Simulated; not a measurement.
# How long does HSE06 take for GaAl3O6?

The system is a crystal of composition GaAl3O6. A run at the HSE06 level (10 atoms, 6×6×4 k mesh) took 3.5 min, on 4 threads of an Arm Neoverse V2. Every run below took under five minutes.

Cell: 10 atoms, space group Cm, edges of 6.153, 6.153 and 5.664 Å, angles of 103.4°, 103.4° and 27.7°, 9.69 Å³ per atom. Single points with forces, stress and bands on a path, run with an electronic-structure code. Settings: no spin polarisation. Each run used 4 threads of an Arm Neoverse V2.
- PBE (plane waves to 420 eV with PAW; 8×8×6 mesh): 12 s; gap 4.02 eV, pressure 7.0 GPa, largest force 0.219 eV/Å
- r²SCAN (plane waves to 500 eV with PAW; 8×8×6 mesh; also fields on a grid): 28 s; gap 4.77 eV, pressure 0.0 GPa, largest force 0.003 eV/Å
- HSE06 (plane waves to 420 eV with PAW; 6×6×4 mesh): 3.5 min; gap 5.85 eV, pressure −0.4 GPa, largest force 0.048 eV/Å
- PBE0 (plane waves to 420 eV with PAW; 6×6×4 mesh): 3.7 min; gap 6.59 eV, pressure −0.4 GPa, largest force 0.047 eV/Å

No ratio to PBE is drawn for r²SCAN, HSE06 or PBE0, since the runs differ in settings.

Starting cell: 10 atoms, space group Cm, edges of 6.229, 6.229 and 5.720 Å, angles of 103.3°, 103.3° and 27.7°, 10.02 Å³ per atom. Relaxation of cell and atoms, computed with an electronic-structure code. Settings: plane waves to 500 eV with PAW; an 8×8×4 k mesh; no spin polarisation. r²SCAN took 80 s on 4 threads of an Arm Neoverse V2. Result: relaxed volume 9.69 Å³/atom, gap 4.77 eV.

The HSE06 run was launched with `dft run input.yaml --threads 4 --pin off --max-ram 6451MiB --backend cpu --events-out ev --progress --plain --runs-dir out`.

Each time is the wall time of a single run on a shared host, where other jobs can slow it. The times of the program are those of a development build of December 2026. Gaps are read on the k mesh, which can miss the band edges. Results belong to these settings; their convergence is not shown here.
